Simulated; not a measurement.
# How long does CCSD(T) take for C3H6B2N2?

C3H6B2N2 (SMILES Bc1c[nH]c(B)n1) has 13 atoms, and is taken here as neutral and with spin multiplicity 1. A run at the CCSD(T)/def2-SVP level (128 basis functions) took 8.7 s, on 2 threads of an Intel Xeon 6975P-C (Granite Rapids).

Neighbour distances include: C–N 1.33 to 1.40 Å, C–C 1.41 Å, B–C 1.53 Å, N–H 1.01 Å. Single points, run with an electronic-structure code. Hardware for each run: 2 threads of an Intel Xeon 6975P-C (Granite Rapids).

| Method | Basis | Energy (hartree) | Correlation energy (hartree) | Wall time | Notes |
| --- | --- | --- | --- | --- | --- |
| MP2 | def2-TZVPP (301 functions) | −276.50471 | −1.06834 | 6.6 s | 7 frozen orbitals |
| CCSD(T) | def2-SVP (128 functions) | −276.08954 | −0.95907 | 8.7 s | 7 frozen orbitals |

No cost ratio is given, since the runs differ in settings.

Another geometry was used too. Neighbour distances include: C–N 1.32 to 1.39 Å, C–C 1.40 Å, B–C 1.52 to 1.53 Å, N–H 1.01 Å. Single point, run with an electronic-structure code. Settings: def2-SVP (128 functions); no search from other starts. r²SCAN-D4 took 1.2 s on 2 threads of an Intel Xeon 6975P-C (Granite Rapids). Result: energy −276.72760 hartree, HOMO–LUMO gap 3.63 eV.

The CCSD(T)/def2-SVP run was launched with `dft run input.yaml --threads 2 --pin off --max-ram 5220MiB --events-out events.jsonl --progress --plain --runs-dir runs`.

Times are wall-clock times, each measured once on a shared host, where other jobs can slow it. The times of the program are those of a development build of December 2026. Unless noted, its times include a search for a lower state from other starts. The results hold for the settings shown, and need not be converged.
